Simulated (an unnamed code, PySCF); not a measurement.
What LDA and CCSD(T) cost for C2H3F2N

C2H3F2N (SMILES FC=NCF) has 8 atoms, and is taken here as neutral and with spin multiplicity 1. A run at the CCSD(T)/def2-TZVPP level (197 basis functions) finished in 70 s in the unnamed code, on 2 threads of an AMD EPYC 9B14.

Neighbour distances: C–F 1.34 to 1.38 Å, C–N 1.24 to 1.41 Å, C–H 1.09 Å. Single points, run with the unnamed code. Hardware for each run: 2 threads of an AMD EPYC 9B14.

Method        Basis                       Energy (hartree)  Correlation energy (hartree)  HOMO–LUMO gap (eV)  Dipole (D)  Wall time  Notes
LDA           def2-TZVPP (197 functions)  −330.14753        –                             5.76                –           0.90 s
revPBE-D4     def2-TZVPP (197 functions)  −332.48209        –                             5.87                –           1.4 s
B97M-V        def2-TZVPP (197 functions)  −332.48708        –                             6.68                –           6.0 s
r²SCAN-D4     def2-TZVPP (197 functions)  −332.41267        –                             6.44                1.48        3.1 s      also forces
HF            pcseg-2 (192 functions)     −330.90373        –                             –                   1.89        0.75 s     density fitting; also forces
CAM-B3LYP-D4  def2-TZVPP (197 functions)  −332.46485        –                             11.18               –           2.3 s
HSE06-D4      def2-TZVPP (197 functions)  −332.21168        –                             7.75                –           2.0 s
PBE0-D4       def2-TZVPP (197 functions)  −332.22680        –                             8.54                –           1.9 s
PBE-QIDH      def2-TZVPP (197 functions)  −332.17519        –                             –                   –           3.7 s      5 frozen orbitals
MP2           def2-QZVPP (375 functions)  −332.03651        −1.10078                      –                   –           12 s       5 frozen orbitals
RPA@PBE       def2-TZVPP (197 functions)  −332.42954        −1.57074                      –                   –           3.4 s      5 frozen orbitals
CCSD(T)       def2-TZVPP (197 functions)  −331.99453        −1.07328                      –                   –           70 s       5 frozen orbitals

On like hardware and at like settings, PBE-QIDH/def2-TZVPP took about 2.7 times as long as revPBE-D4/def2-TZVPP, RPA@PBE/def2-TZVPP about 2.4 times and CCSD(T)/def2-TZVPP about 50 times. No ratio to revPBE-D4/def2-TZVPP is drawn for r²SCAN-D4/def2-TZVPP or MP2/def2-QZVPP, since the runs differ in settings.

The geometry is the same as above. Single points with forces, run with PySCF 2.14.0. Each one ran with 1 thread of an Intel Xeon at 2.7 GHz.

Method  Basis                        Energy (hartree)  Correlation energy (hartree)  HOMO–LUMO gap (eV)  Dipole (D)  Notes
SVWN5   def2-SVP (85 functions)      −329.75798        –                             5.72                1.36
TPSS    aug-cc-pVDZ (142 functions)  −332.51098        –                             6.08                1.50
HF      def2-SVP (85 functions)      −330.51795        –                             16.33               1.94
PBE0    def2-SVP (85 functions)      −331.82862        –                             8.56                1.51
MP2     def2-SVP (85 functions)      −331.30891        −0.79096                      –                   –           5 frozen orbitals

Neighbour distances at the start: C–F 1.35 to 1.39 Å, C–N 1.26 to 1.42 Å, C–H 1.11 to 1.12 Å. Geometry optimisations, run with the unnamed code.

Method     Basis                      Energy (hartree)  Dipole (D)  Wall time  Hardware
r²SCAN-D4  def2-SVP (85 functions)    −332.00975        1.43        40 s       1 thread, Intel Xeon at 2.5 GHz (Skylake/Cascade Lake)
PBE0-D4    def2-TZVP (173 functions)  −332.22573        1.56        17 s       2 threads, AMD EPYC 9B14

No cost ratio is given, since the runs differ in hardware and settings.

The CCSD(T)/def2-TZVPP run was launched with:
    dft run in.yaml --threads 2 --pin off --events-out ev --progress --plain --max-ram 4352MiB

Each time is the wall time of a single run on a shared host, where other jobs can slow it. The times of the unnamed code are those of a development build of December 2026. Unless noted, its times include a search for a lower state from other starts. The results hold for the settings shown, and need not be converged.
